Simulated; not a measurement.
The cost of calculations on Nb2O

Nb2O has 3 atoms, and is taken here with a charge of −1 and with spin multiplicity 2. A run at the CCSD(T)/def2-TZVPD level (120 basis functions) needed 26 s, on 4 threads of an Arm Neoverse V1, building on an earlier run. Every run below took under a minute.

Neighbour distances: Nb–Nb 2.11 Å, Nb–O 1.93 Å. Single points, run with an electronic-structure code. Settings: def2-TZVPD (120 functions); unrestricted; core potential. Each run used 4 threads of an Arm Neoverse V1.

Method     Energy (hartree)  Correlation energy (hartree)  Wall time  Notes
PBE-D4     −189.17938        –                             2.0 s      no search from other starts; started from an earlier run
r²SCAN-D4  −189.20672        –                             11 s       no search from other starts; started from an earlier run
PBE0-D4    −189.07209        –                             14 s
CCSD(T)    −188.58470        −1.02843                      26 s       1 frozen orbital; no search from other starts; started from an earlier run

No ratio to PBE-D4 is drawn for r²SCAN-D4, PBE0-D4 or CCSD(T), because of different settings or a start from an earlier run. The highest filled level lies above zero in at least one run, where the extra charge is then held only by the finite basis. ⟨S²⟩ of the unrestricted determinant reaches 2.72, against 0.75 for a pure spin state. The T1 diagnostic reaches 0.096, so coupled cluster is less dependable here than usual.

The CCSD(T) run was launched with:
    dft run in.yaml --threads 4 --pin off --events-out ev --progress --plain --max-ram 3916MiB

Each time is the wall time of a single run on a host shared with other jobs, which makes it rough. The times of the program are those of a development build of December 2026. Unless noted, its times include a search for a lower state from other starts. Results belong to these settings; their convergence is not shown here.
